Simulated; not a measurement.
# The cost of calculations on TlInSe2

The system is a crystal of composition TlInSe2. A run at the HSE06 level (4 atoms, 4×4×4 k mesh) took 97 s, on 2 threads of an Arm Neoverse N1.

Cell: 4 atoms, space group P4/mmm, edges of 4.241, 4.241 and 5.838 Å, angles of 90°, 26.25 Å³ per atom. Single points with forces and stress, run with an electronic-structure code. Settings: no spin polarisation. Each run used 2 threads of an Arm Neoverse N1.

| Method | Basis | k mesh | Gap (eV) | Pressure (GPa) | Wall time | Notes |
| --- | --- | --- | --- | --- | --- | --- |
| PBE | PAW, 420 eV | 6×6×4 | none | 1.5 | 11 s | also bands on a path |
| r²SCAN | PAW, 500 eV | 6×6×4 | none | 0.0 | 18 s | also bands on a path |
| HSE06 | PAW, 420 eV | 4×4×4 | none | −0.5 | 97 s |  |

No ratio to PBE is drawn for r²SCAN or HSE06, since the runs differ in settings.

Starting cell: 4 atoms, space group P4/mmm, edges of 4.281, 4.281 and 5.907 Å, angles of 90°, 27.06 Å³ per atom. Relaxation of cell and atoms, computed with an electronic-structure code. Settings: plane waves to 500 eV with PAW; a 6×6×4 k mesh; no spin polarisation. r²SCAN took 55 s on 2 threads of an Arm Neoverse N1. Result: relaxed volume 26.25 Å³/atom, no gap.

The HSE06 run was launched with `dft run input.yaml --threads 2 --pin off --max-ram 2211MiB --backend cpu --events-out ev --progress --plain --runs-dir out`.

Times are wall-clock times, each measured once on a host shared with other jobs, which makes it rough. The program was a development build of December 2026, and later builds may differ in speed. Results belong to these settings; their convergence is not shown here.
